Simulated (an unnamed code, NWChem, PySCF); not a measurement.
# The cost of calculations on ZnBH3O

ZnBH3O (SMILES [BH2][Zn][OH]) has 6 atoms, and is taken here as neutral and with spin multiplicity 1. A run at the CCSD(T)/def2-TZVPP level (168 basis functions) took 39 s in the unnamed code, on 2 threads of an Arm Neoverse V1.

Neighbour distances: Zn–O 1.78 Å, Zn–B 2.04 Å, O–H 0.96 Å, B–H 1.20 Å. Single points, computed with the unnamed code. Hardware for each run: 2 threads of an Arm Neoverse V1.

| Method | Basis | Energy (hartree) | Correlation energy (hartree) | HOMO–LUMO gap (eV) | Dipole (D) | Wall time | Notes |
| --- | --- | --- | --- | --- | --- | --- | --- |
| LDA | def2-TZVPP (168 functions) | −1877.54629 | – | 2.86 | – | 1.1 s |  |
| BLYP-D4 | def2-TZVPP (168 functions) | −1881.35699 | – | 2.99 | – | 2.3 s |  |
| B97M-V | def2-TZVPP (168 functions) | −1880.91747 | – | 3.53 | – | 7.5 s |  |
| r²SCAN-D4 | def2-TZVPP (168 functions) | −1881.21801 | – | 3.56 | 1.64 | 4.1 s | also forces |
| HSE06-D4 | def2-TZVPP (168 functions) | −1880.91158 | – | 4.44 | – | 2.8 s |  |
| PBE0-D4 | def2-TZVPP (168 functions) | −1880.91897 | – | 5.22 | – | 2.6 s |  |
| r²SCAN0-D4 | def2-TZVPP (168 functions) | −1881.16436 | – | 5.58 | – | 4.3 s |  |
| B2PLYP | def2-TZVPP (168 functions) | −1880.93332 | – | – | – | 4.0 s | 11 frozen orbitals |
| MP2 | def2-QZVPP (304 functions) | −1880.07850 | −0.92209 | – | – | 12 s | 11 frozen orbitals |
| RPA@PBE | def2-TZVPP (168 functions) | −1880.26451 | −1.21841 | – | – | 4.0 s | 11 frozen orbitals |
| CCSD(T) | def2-TZVPP (168 functions) | −1879.96492 | −0.85593 | – | – | 39 s | 11 frozen orbitals |

At the same numerical settings on the same kind of machine, B2PLYP/def2-TZVPP took about 3.5 times as long as LDA/def2-TZVPP, RPA@PBE/def2-TZVPP about 3.4 times and CCSD(T)/def2-TZVPP about 34 times. No ratio to LDA/def2-TZVPP is drawn for r²SCAN-D4/def2-TZVPP or MP2/def2-QZVPP, since the runs differ in settings.

Another geometry was used too. Neighbour distances: Zn–O 1.79 Å, Zn–B 2.10 Å, O–H 0.94 Å, B–H 1.20 Å. Single points, run with PySCF 2.14.0. Settings: sfX2C. Each run used 1 thread of an Intel Xeon Platinum 8488C (Sapphire Rapids).

| Method | Basis | Energy (hartree) | Correlation energy (hartree) | HOMO–LUMO gap (eV) | Notes |
| --- | --- | --- | --- | --- | --- |
| G₀W₀@TPSS | cc-pVDZ-DK (86 functions) | – | – | 7.88 |  |
| CCSD(T) | MINAO (28 functions) | −1892.14585 | −0.07807 | – | 7 frozen orbitals |

The GW gap is that between quasiparticle levels.

Neighbour distances: Zn–O 1.78 Å, Zn–B 2.04 Å, O–H 0.96 Å, B–H 1.20 Å. Single points, run with NWChem 7.3.0.

| Method | Basis | Energy (hartree) | Dipole (D) | Hardware |
| --- | --- | --- | --- | --- |
| SVWN5 | pcseg-1 (74 functions) | −1877.30302 | 1.65 | 1 thread, Intel Xeon Platinum 8488C (Sapphire Rapids) |
| TPSS-D3(0) | def2-SVP | −1880.92952 | – | 1 thread, Intel Xeon Platinum 8175M (Skylake) |
| HF | 6-31G* (68 functions) | −1878.74605 | – | 1 thread, Intel Xeon Platinum 8175M (Skylake) |
| PBE0-D3(0) | 6-31G* (68 functions) | −1880.53886 | – | 1 thread, Intel Xeon Platinum 8259CL (Cascade Lake) |

No ratio to SVWN5/pcseg-1 is drawn for TPSS-D3(0)/def2-SVP or PBE0-D3(0)/6-31G*, since the runs differ in hardware and settings.

The CCSD(T)/def2-TZVPP run was launched with `dft run in.yaml --threads 2 --pin off --events-out ev --progress --plain --max-ram 4352MiB`.

Each time is the wall time of a single run on a host shared with other jobs, which makes it rough. The unnamed code was a development build of December 2026, and later builds may differ in speed. Unless noted, its times include a search for a lower state from other starts. The results hold for the settings shown, and need not be converged.
